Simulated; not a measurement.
# How long does r²SCAN take for CH2NaO2?

CH2NaO2 has 6 atoms, and is taken here as neutral and with spin multiplicity 2. A run at the r²SCAN-D4/def2-SVP level (67 basis functions) needed 3.9 s, on 1 thread of an AMD EPYC 7R43 (Zen 3).

Neighbour distances include: Na–O 2.06 Å, Na–C 2.83 Å, C–O 1.21 to 1.27 Å, Na–H 1.66 Å. Single points, run with an electronic-structure code. Settings: unrestricted. Each run used 1 thread of an AMD EPYC 7R43 (Zen 3).
- r²SCAN-D4 (def2-SVP, 67 functions; no search from other starts): 3.9 s; energy −351.65051 hartree
- HF (STO-3G, 26 functions): 0.26 s; energy −345.96763 hartree

No cost ratio is given, since the runs differ in settings.

The r²SCAN-D4/def2-SVP run was launched with `dft run input.yaml --threads 1 --pin off --max-ram 2610MiB --events-out events.jsonl --progress --plain --runs-dir runs`.

Times are wall-clock times, each measured once on a shared host, where other jobs can slow it. The program was a development build of December 2026, and later builds may differ in speed. Unless noted, its times include a search for a lower state from other starts. Results belong to these settings; their convergence is not shown here.
